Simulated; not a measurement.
# Timings for RuNHO3: PBE, PBE0 and more

RuNHO3 has 6 atoms, and is taken here with a charge of +1 and with spin multiplicity 2. A run at the PBE0-D4/def2-TZVP level (170 basis functions) finished in 6.0 s, on 4 threads of an Arm Neoverse V1, building on an earlier run. Every run below took under ten seconds.

Neighbour distances: Ru–O 1.67 Å, Ru–N 1.71 Å, N–H 1.03 Å. Single points, computed with an electronic-structure code. Settings: def2-TZVP (170 functions); unrestricted; no search from other starts; core potential; started from an earlier run. Each run used 4 threads of an Arm Neoverse V1.

| Method | Energy (hartree) | Wall time |
| --- | --- | --- |
| PBE-D4 | −375.39013 | 3.1 s |
| r²SCAN-D4 | −375.52585 | 8.0 s |
| PBE0-D4 | −375.23757 | 6.0 s |

No ratio to PBE-D4 is drawn for r²SCAN-D4 or PBE0-D4, because of a start from an earlier run. ⟨S²⟩ of the unrestricted determinant reaches 0.92, against 0.75 for a pure spin state.

The PBE0-D4 run was launched with `dft run in.yaml --threads 4 --pin off --events-out ev --progress --plain --max-ram 3916MiB`.

Each time is the wall time of a single run on a host shared with other jobs, which makes it rough. The program was a development build of December 2026, and later builds may differ in speed. Results belong to these settings; their convergence is not shown here.
